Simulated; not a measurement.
# Timings for GeSiH2: PBE, CCSDT(Q) and more

GeSiH2 has 4 atoms, and is taken here as neutral and with spin multiplicity 1. A run at the CCSDT(Q)/cc-pVDZ level (55 basis functions) needed 6.0 s, on 1 thread of an Arm Neoverse V1. Every run below took under a minute.

Neighbour distances: Ge–Si 2.33 Å, Ge–H 1.55 Å. Single points, run with an electronic-structure code. Settings: cc-pVDZ (55 functions). Each run used 1 thread of an Arm Neoverse V1.

| Method | Energy (hartree) | Correlation energy (hartree) | Dipole (D) | Wall time | Notes |
| --- | --- | --- | --- | --- | --- |
| BLYP | −2367.62638 | – | – | 11 s | unrestricted |
| PBE | −2367.10435 | – | – | 11 s | unrestricted |
| r²SCAN | −2367.52637 | – | 0.38 | 21 s | unrestricted; also forces |
| HF | −2365.34183 | – | – | 8.0 s | unrestricted |
| B3LYP | −2367.63638 | – | – | 8.5 s | unrestricted |
| ωB97M-V | −2367.42493 | – | 0.31 | 22 s | unrestricted; also forces |
| ωB97X-V | −2367.31650 | – | – | 31 s | unrestricted |
| B2PLYP | −2367.01886 | – | – | 27 s | 19 frozen orbitals; unrestricted |
| RPA@PBE | −2365.64048 | −0.33633 | – | 14 s | 19 frozen orbitals; unrestricted |
| CCSD(T) | −2365.54793 | −0.21706 | – | 2.6 s | 19 frozen orbitals; also forces |
| CCSDT(Q) | −2365.55014 | −0.21927 | – | 6.0 s | 19 frozen orbitals |

No ratio to PBE is drawn for the higher levels, because of different settings or searches for a lower state. ⟨S²⟩ of the unrestricted determinant reaches 0.96, against 0.00 for a pure spin state. CCSDT(Q) lies 2.21 millihartree below CCSD(T).

The CCSDT(Q) run was launched with `dft run in.yaml --threads 1 --pin off --events-out ev --progress --plain --max-ram 2393MiB`.

Each time is the wall time of a single run on a shared host, where other jobs can slow it. The program was a development build of December 2026, and later builds may differ in speed. Unless noted, its times include a search for a lower state from other starts. Results belong to these settings; their convergence is not shown here.
